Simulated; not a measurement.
# What r²SCAN and BHLYP cost for AlN2H5ClF

AlN2H5ClF has 10 atoms, and is taken here as neutral and with spin multiplicity 1. A geometry optimisation at the BHLYP/def2-SVP level (103 basis functions) finished in 75 s, on 2 threads of an Arm Neoverse V1. Every run below took under five minutes.

Neighbour distances at the start: Al–F 1.65 Å, Al–N 1.75 to 1.86 Å, Cl–H 1.33 Å, N–H 1.01 Å. No bond of normal length joins AlN2H4F and HCl, which come within 2.25 Å. Geometry optimisation, computed with an electronic-structure code. Settings: def2-SVP (103 functions). BHLYP took 75 s on 2 threads of an Arm Neoverse V1. Result: energy −914.73866 hartree, dipole 5.64 D.

Neighbour distances at the start: Al–F 1.69 Å, Al–N 1.76 Å, Cl–H 1.33 Å, N–H 1.01 Å. No bond of normal length joins AlN2H4F and HCl, which come within 2.11 Å. Geometry optimisation, computed with an electronic-structure code. Settings: def2-SVP (103 functions). r²SCAN-D4 took 14 s on 4 threads of an Arm Neoverse V1. Result: energy −914.60583 hartree, dipole 1.71 D.

The BHLYP run was launched with `dft run input.yaml --threads 2 --pin off --max-ram 3072MiB --backend cpu --events-out ev --progress --plain --runs-dir out`.

Times are wall-clock times, each measured once on a host shared with other jobs, which makes it rough. The times of the program are those of a development build of December 2026. Unless noted, its times include a search for a lower state from other starts. The results hold for the settings shown, and need not be converged.
